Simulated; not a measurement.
# The cost of calculations on C2H3FInN

C2H3FInN (SMILES F[C]1([InH2])C=N1) has 8 atoms, and is taken here as neutral and with spin multiplicity 1. A run at the CCSD(T)/def2-TZVPP level (216 basis functions) finished in 2.2 min, on 4 threads of an Arm Neoverse V2.

Neighbour distances include: In–C 2.16 Å, C–F 1.39 Å, C–N 1.25 to 1.51 Å, C–C 1.43 Å. Single points, computed with an electronic-structure code. Settings: core potential. Hardware for each run: 4 threads of an Arm Neoverse V2.

| Method | Basis | Energy (hartree) | Correlation energy (hartree) | HOMO–LUMO gap (eV) | Dipole (D) | Wall time | Notes |
| --- | --- | --- | --- | --- | --- | --- | --- |
| LDA | def2-TZVPP (216 functions) | −420.61519 | – | 3.45 | – | 1.1 s |  |
| BLYP-D4 | def2-TZVPP (216 functions) | −422.64073 | – | 3.46 | – | 1.9 s |  |
| B97M-V | def2-TZVPP (216 functions) | −422.68448 | – | 3.91 | – | 8.5 s |  |
| r²SCAN-D4 | def2-TZVPP (216 functions) | −422.67613 | – | 4.04 | 2.42 | 3.9 s | also forces |
| HSE06-D4 | def2-TZVPP (216 functions) | −422.46080 | – | 4.86 | – | 2.7 s |  |
| LC-ωPBE | def2-TZVPP (216 functions) | −422.60577 | – | 10.25 | – | 2.2 s |  |
| PBE0-D4 | def2-TZVPP (216 functions) | −422.47357 | – | 5.63 | – | 2.5 s |  |
| PBE-QIDH | def2-TZVPP (216 functions) | −422.22539 | – | – | – | 4.9 s | 8 frozen orbitals |
| MP2 | def2-QZVPP (400 functions) | −421.85127 | −1.29204 | – | – | 15 s | 8 frozen orbitals |
| RPA@PBE | def2-TZVPP (216 functions) | −422.06742 | −1.58635 | – | – | 4.9 s | 8 frozen orbitals |
| CCSD(T) | def2-TZVPP (216 functions) | −421.64719 | −1.09939 | – | – | 2.2 min | 8 frozen orbitals |

At the same numerical settings on the same kind of machine, PBE-QIDH/def2-TZVPP took about 4.7 times as long as LDA/def2-TZVPP, RPA@PBE/def2-TZVPP about 4.7 times and CCSD(T)/def2-TZVPP about 120 times. No ratio to LDA/def2-TZVPP is drawn for r²SCAN-D4/def2-TZVPP or MP2/def2-QZVPP, since the runs differ in settings.

The CCSD(T)/def2-TZVPP run was launched with `dft run in.yaml --threads 4 --pin off --events-out ev --progress --plain --max-ram 10444MiB`.

Each time is the wall time of a single run on a shared host, where other jobs can slow it. The program was a development build of December 2026, and later builds may differ in speed. Unless noted, its times include a search for a lower state from other starts. The results hold for the settings shown, and need not be converged.
